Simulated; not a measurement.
# CH10N2OSi at 12 levels of theory: results, times and hardware

CH10N2OSi has 15 atoms, and is taken here as neutral and with spin multiplicity 1. A run at the CCSD(T)/def2-TZVPP level (306 basis functions) needed 3.4 min, on 8 threads of an Arm Neoverse V2.

Neighbour distances include: Si–O 2.04 Å, Si–N 1.70 to 1.87 Å, C–O 1.40 Å, Si–H 1.49 to 1.52 Å. The geometry comes from a search for a transition state. Single points, computed with an electronic-structure code. Hardware for each run: 8 threads of an Arm Neoverse V2.

| Method | Basis | Energy (hartree) | Correlation energy (hartree) | HOMO–LUMO gap (eV) | Wall time | Notes |
| --- | --- | --- | --- | --- | --- | --- |
| BLYP-D4 | def2-TZVPP (306 functions) | −518.40804 | – | – | 1.4 s |  |
| PBE-D4 | def2-TZVPP (306 functions) | −518.05636 | – | – | 1.4 s |  |
| B97M-V | def2-TZVPP (306 functions) | −518.35469 | – | – | 6.5 s |  |
| r²SCAN-D4 | def2-TZVPP (306 functions) | −518.32582 | – | – | 2.8 s |  |
| HF | STO-3G (39 functions) | −510.09196 | – | – | 0.10 s |  |
| B3LYP-D4 | def2-TZVPP (306 functions) | −518.52115 | – | – | 2.0 s |  |
| PBE0-D4 | def2-TZVPP (306 functions) | −518.09851 | – | 7.75 | 2.1 s |  |
| ωB97M-V | def2-TZVPP (306 functions) | −518.34857 | – | – | 5.5 s |  |
| B2PLYP | def2-TZVPP (306 functions) | −518.17297 | – | – | 4.0 s | 9 frozen orbitals |
| MP2 | def2-QZVPP (598 functions) | −517.60802 | −1.09480 | – | 19 s | 9 frozen orbitals |
| RPA@PBE | def2-TZVPP (306 functions) | −518.09813 | −1.66941 | – | 4.2 s | 9 frozen orbitals |
| CCSD(T) | def2-TZVPP (306 functions) | −517.59803 | −1.10516 | – | 3.4 min | 9 frozen orbitals |

With matching settings and hardware, B2PLYP/def2-TZVPP took about 2.9 times as long as PBE-D4/def2-TZVPP, RPA@PBE/def2-TZVPP about 3.0 times and CCSD(T)/def2-TZVPP about 150 times. No ratio to PBE-D4/def2-TZVPP is drawn for MP2/def2-QZVPP, since the runs differ in settings.

The CCSD(T)/def2-TZVPP run was launched with `dft run in.yaml --threads 8 --pin off --events-out ev --progress --plain --max-ram 19148MiB`.

Each time is the wall time of a single run on a shared host, where other jobs can slow it. The times of the program are those of a development build of December 2026. Unless noted, its times include a search for a lower state from other starts. The results hold for the settings shown, and need not be converged.
